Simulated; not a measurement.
C2H3KN: results and run times by method

C2H3KN (SMILES CC#N.[K+]) has 7 atoms, and is taken here with a charge of +1 and with spin multiplicity 1. A run at the CCSD(T)/def2-TZVPPD level (198 basis functions) finished in 70 s, on 2 threads of an Arm Neoverse V2. Every run below took under five minutes.

Neighbour distances: C–N 1.15 Å, C–C 1.44 Å, C–H 1.09 Å. No bond of normal length joins K and C2H3N, which come within 4.00 Å. Single points, computed with an electronic-structure code. Settings: def2-TZVPPD (198 functions). Each one ran with 2 threads of an Arm Neoverse V2.

Method     Energy (hartree)  Correlation energy (hartree)  HOMO–LUMO gap (eV)  Wall time  Notes
PBE-D4     −732.18990        –                             –                   2.5 s
r²SCAN-D4  −732.46228        –                             –                   6.0 s
B3LYP-D4   −732.60010        –                             –                   3.5 s
PBE0-D4    −732.24638        –                             7.54                3.1 s
ωB97M-V    −732.49926        –                             –                   13 s
CCSD(T)    −731.72431        −0.71741                      –                   70 s       8 frozen orbitals

On like hardware and at like settings, r²SCAN-D4 took about 2.4 times as long as PBE-D4, ωB97M-V about 5.0 times and CCSD(T) about 28 times.

The CCSD(T) run was launched with:
    dft run in.yaml --threads 2 --pin off --events-out ev --progress --plain --max-ram 5222MiB

Times are wall-clock times, each measured once on a shared host, where other jobs can slow it. The program was a development build of December 2026, and later builds may differ in speed. Unless noted, its times include a search for a lower state from other starts. Results belong to these settings; their convergence is not shown here.
